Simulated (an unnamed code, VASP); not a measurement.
# TiH at 2 levels of theory: results, times and hardware

The system is a crystal of composition TiH. A relaxation of cell and atoms at the r²SCAN level (6 atoms, 6×6×6 k mesh) finished in 10 min in VASP, with 1 MPI rank on an AMD EPYC 9R45 (Zen 5).

Starting cell: 6 atoms, space group P6/mmm, edges of 4.568, 4.568 and 2.824 Å, angles of 90°, 90° and 120°, 8.51 Å³ per atom. Relaxation of cell and atoms, computed with VASP 6.6.1. Settings: plane waves to 600 eV with PAW (H, Ti_sv); a 6×6×6 k mesh; no spin polarisation. r²SCAN took 10 min with 1 MPI rank on an AMD EPYC 9R45 (Zen 5). Result: relaxed volume 9.38 Å³/atom, no gap.

The time of r²SCAN includes a first step with PBE, which took 26 s.

Starting cell: 2 atoms, space group P6/mmm, edges of 2.886, 2.886 and 3.509 Å, angles of 90°, 90° and 120°, 12.66 Å³ per atom. Relaxation of cell and atoms, run with the unnamed code. Further output: fields on a grid. Settings: plane waves to 420 eV with PAW; a 24×24×16 k mesh; no spin polarisation; PBE. Result: relaxed volume 12.71 Å³/atom, no gap.

Each step of the r²SCAN run was launched with `mpirun -np 1 vasp_std > vasp.out`.

Each time is the wall time of a single run on a shared host, where other jobs can slow it. The results hold for the settings shown, and need not be converged.
